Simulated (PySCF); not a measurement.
DyN4H12: results and run times by method

DyN4H12 has 17 atoms, and is taken here with a charge of +3 and with spin multiplicity 1. A run at the CAM-B3LYP level (149 basis functions) needed 8.7 s in PySCF, on 4 threads of an Arm Neoverse V2, building on an earlier run.

Neighbour distances: Dy–N 2.43 Å, N–H 1.03 Å. Single points with forces, run with PySCF 2.14.0. Settings: Dy lcecp-1-SVP with ECP55, N def2-SVP, H def2-SVP (149 functions); density fitting; 9 f electrons in the core, outside the multiplicity; started from an earlier run. Each one ran with 4 threads of an Arm Neoverse V2.

Method     Energy (hartree)  HOMO–LUMO gap (eV)  Wall time
M06-L      −262.22725        7.40                11 s
r²SCAN     −262.12265        7.18                11 s
CAM-B3LYP  −262.09613        11.63               8.7 s
TPSSh      −262.24366        7.85                12 s

No ratio to M06-L is drawn for CAM-B3LYP or TPSSh, because of a start from an earlier run.

The CAM-B3LYP run was launched with:
    OMP_NUM_THREADS=4 python run.py

Each time is the wall time of a single run on a shared host, where other jobs can slow it. The results hold for the settings shown, and need not be converged.
